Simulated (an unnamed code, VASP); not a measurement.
# The cost of calculations on Cs2PdCl4

The system is a crystal of composition Cs2PdCl4. A relaxation of cell and atoms at the r²SCAN+rVV10 level (7 atoms, 6×6×6 k mesh) finished in 3.7 min in the unnamed code, on 4 threads of an Intel Xeon Platinum 8259CL (Cascade Lake).

Starting cell: 7 atoms, space group I-4, edges of 8.360 Å, angles of 138.2°, 138.2° and 60.6°, 36.66 Å³ per atom. Relaxation of cell and atoms, computed with the unnamed code. Settings: plane waves to 500 eV with PAW; a 6×6×6 k mesh; no spin polarisation. r²SCAN+rVV10 took 3.7 min on 4 threads of an Intel Xeon Platinum 8259CL (Cascade Lake). Result: relaxed volume 34.44 Å³/atom, no gap.

The cell is the same as at the start above. Single point with forces and stress, run with VASP 6.6.1. Settings: plane waves to 500 eV with PAW (Cl, Cs_sv, Pd); a 6×6×6 k mesh; no spin polarisation; PBEsol. Result: no gap, pressure 0.0 GPa, largest force 0.008 eV/Å.

The r²SCAN+rVV10 run was launched with `dft run input.yaml --threads 4 --pin off --max-ram 4608MiB --backend cpu --events-out ev --progress --plain --runs-dir out`.

Times are wall-clock times, each measured once on a host shared with other jobs, which makes it rough. The times of the unnamed code are those of a development build of December 2026. Results belong to these settings; their convergence is not shown here.
